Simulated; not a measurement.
# Ir2O3 at 2 levels of theory: results, times and hardware

The system is a crystal of composition Ir2O3. A run at the r²SCAN level (5 atoms, 10×10×10 k mesh) took 32 s, on 1 thread of an Arm Neoverse V1.

Cell: 5 atoms, space group I4/mmm, edges of 4.727 Å, angles of 127.5°, 127.5° and 77.5°, 12.90 Å³ per atom. Single points with forces and stress, run with an electronic-structure code. Settings: a 10×10×10 k mesh; no spin polarisation. Each run used 1 thread of an Arm Neoverse V1.

| Method | Basis | Gap (eV) | Pressure (GPa) | Wall time | Notes |
| --- | --- | --- | --- | --- | --- |
| PBE | PAW, 420 eV | none | 0.0 | 82 s | also bands on a path, DOS, Bader charges, populations and fields on a grid |
| r²SCAN | PAW, 500 eV | none | −6.0 | 32 s |  |

No ratio is drawn from the two times, since the runs differ in settings.

The r²SCAN run was launched with `dft run input.yaml --threads 1 --pin off --max-ram 2560MiB --backend cpu --events-out ev --progress --plain --runs-dir out`.

Times are wall-clock times, each measured once on a host shared with other jobs, which makes it rough. The program was a development build of December 2026, and later builds may differ in speed. Results belong to these settings; their convergence is not shown here.
